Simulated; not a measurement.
# Timings for Si2NH7SO: r²SCAN, CCSD(T) and more

Si2NH7SO (SMILES O[SiH](S)N[SiH3]) has 12 atoms, and is taken here as neutral and with spin multiplicity 1. A run at the CCSD(T)/def2-SVP level (117 basis functions) needed 40 s, on 2 threads of an AMD EPYC (Zen 3). Every run below took under a minute.

Neighbour distances include: Si–S 2.16 Å, Si–O 1.67 Å, Si–N 1.74 to 1.76 Å, S–H 1.36 Å. Single points, run with an electronic-structure code. Hardware for each run: 2 threads of an AMD EPYC (Zen 3).

| Method | Basis | Energy (hartree) | Correlation energy (hartree) | HOMO–LUMO gap (eV) | Dipole (D) | Wall time | Notes |
| --- | --- | --- | --- | --- | --- | --- | --- |
| PBE0 | def2-SVPD (174 functions) | −1110.56901 | – | 7.47 | 0.80 | 17 s | also forces |
| MP2 | def2-TZVPP (286 functions) | −1109.90144 | −0.87998 | – | – | 29 s | 17 frozen orbitals |
| CCSD(T) | def2-SVP (117 functions) | −1109.26583 | −0.76332 | – | – | 40 s | 17 frozen orbitals |

No ratio to PBE0/def2-SVPD is drawn for MP2/def2-TZVPP or CCSD(T)/def2-SVP, since the runs differ in settings.

Another geometry was used too. Neighbour distances include: Si–S 2.16 Å, Si–O 1.62 Å, Si–N 1.72 to 1.74 Å, S–H 1.32 Å. Single point, run with an electronic-structure code. Settings: def2-SVP (117 functions); no search from other starts. r²SCAN-D4 took 7.0 s on 2 threads of an AMD EPYC (Zen 3). Result: energy −1110.92404 hartree, HOMO–LUMO gap 6.25 eV.

The CCSD(T)/def2-SVP run was launched with `dft run input.yaml --threads 2 --pin off --max-ram 5220MiB --events-out events.jsonl --progress --plain --runs-dir runs`.

Times are wall-clock times, each measured once on a host shared with other jobs, which makes it rough. The program was a development build of December 2026, and later builds may differ in speed. Unless noted, its times include a search for a lower state from other starts. Results belong to these settings; their convergence is not shown here.
